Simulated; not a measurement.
# How long does LC-ωPBE take for AlBH2F2?

AlBH2F2 (SMILES F[BH][AlH][F]) has 6 atoms, and is taken here as neutral and with spin multiplicity 3, which need not be its ground state. A run at the LC-ωPBE/def2-TZVPD level (178 basis functions) needed 5.0 s, on 2 threads of an Arm Neoverse V2. Every run below took under ten seconds.

Neighbour distances include: Al–F 1.66 Å, Al–B 2.16 Å, B–F 1.33 Å, Al–H 1.58 Å. Single point, computed with an electronic-structure code. Settings: def2-TZVPD (178 functions); restricted open-shell. LC-ωPBE took 5.0 s on 2 threads of an Arm Neoverse V2. Result: energy −468.03224 hartree.

Another geometry was used too. Neighbour distances include: Al–F 1.65 Å, Al–B 2.11 Å, B–F 1.32 Å, Al–H 1.55 Å. Single point, run with an electronic-structure code. Settings: def2-SVP (70 functions); unrestricted; no search from other starts. r²SCAN-D4 took 3.3 s on 1 thread of an Arm Neoverse V1. Result: energy −467.77590 hartree.

The LC-ωPBE/def2-TZVPD run was launched with `dft run in.yaml --threads 2 --pin off --events-out ev --progress --plain --max-ram 4352MiB`.

Times are wall-clock times, each measured once on a shared host, where other jobs can slow it. The program was a development build of December 2026, and later builds may differ in speed. Unless noted, its times include a search for a lower state from other starts. Results belong to these settings; their convergence is not shown here.
